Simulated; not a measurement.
# What PBE and CCSD(T) cost for C12H12O3W

C12H12O3W has 28 atoms, and is taken here as neutral and with spin multiplicity 1. A run at the CCSD(T)/def2-SVP level (302 basis functions) needed 29 s, on one NVIDIA H100 GPU and 2 threads of an AMD EPYC 7R13 (Zen 3), building on an earlier run. Every run below took under a minute.

Neighbour distances: W–C 1.99 to 2.38 Å, C–O 1.17 Å, C–C 1.43 to 1.51 Å, C–H 1.10 to 1.11 Å. Single points, computed with an electronic-structure code. Settings: no search from other starts; core potential; started from an earlier run. Each one ran with one NVIDIA H100 GPU and 2 threads of an AMD EPYC 7R13 (Zen 3).

| Method | Basis | Energy (hartree) | Correlation energy (hartree) | HOMO–LUMO gap (eV) | Wall time | Notes |
| --- | --- | --- | --- | --- | --- | --- |
| PBE-D4 | def2-SVP (302 functions) | −756.14977 | – | 2.88 | 2.8 s |  |
| r²SCAN-D4 | def2-TZVP (577 functions) | −757.34967 | – | 3.10 | 4.3 s | density fitting |
| PBE0-D4 | def2-SVP (302 functions) | −756.11156 | – | 4.50 | 4.6 s |  |
| MP2 | def2-TZVP (577 functions) | −755.81240 | −3.11449 | – | 6.0 s | 15 frozen orbitals |
| CCSD(T) | def2-SVP (302 functions) | −754.60070 | −2.70558 | – | 29 s | 15 frozen orbitals |

No ratio to PBE-D4/def2-SVP is drawn for the higher levels, because of different settings or a start from an earlier run.

The CCSD(T)/def2-SVP run was launched with `dft run in.yaml --threads 2 --pin off --events-out ev --progress --plain --max-ram 22528MiB --backend cuda --devices 0, --max-vram 18GiB`.

Times are wall-clock times, each measured once on a shared host, where other jobs can slow it. Other jobs may have used the GPU too. The times of the program are those of a development build of December 2026. The results hold for the settings shown, and need not be converged.
